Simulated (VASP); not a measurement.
# The cost of calculations on PoO

The system is a crystal of composition PoO. A run at the r²SCAN level (2 atoms, 12×12×12 k mesh) finished in 13 min in VASP, with 1 MPI rank on an AMD EPYC 9R14 (Zen 4).

Cell: 2 atoms, space group R-3m, edges of 4.103 Å, angles of 48.7°, 17.87 Å³ per atom. Single points with forces and stress, computed with VASP 6.6.1. Settings: a 12×12×12 k mesh; no spin polarisation.

| Method | Basis | Gap (eV) | Pressure (GPa) | Wall time | Hardware | Notes |
| --- | --- | --- | --- | --- | --- | --- |
| PBE | PAW (O, Po_d), 600 eV | none | −0.4 | 2.1 min | 1 MPI rank, Intel Xeon Platinum 8375C (Ice Lake) |  |
| r²SCAN | PAW (O, Po_d), 660 eV | none | −2.6 | 13 min | 1 MPI rank, AMD EPYC 9R14 (Zen 4) | also fields on a grid |

No cost ratio is given, since the runs differ in hardware and settings. The time of r²SCAN includes a first step with PBE, which took 2.6 min.

Each step of the r²SCAN run was launched with `mpirun -np 1 vasp_std > vasp.out`.

Times are wall-clock times, each measured once on a shared host, where other jobs can slow it. Results belong to these settings; their convergence is not shown here.
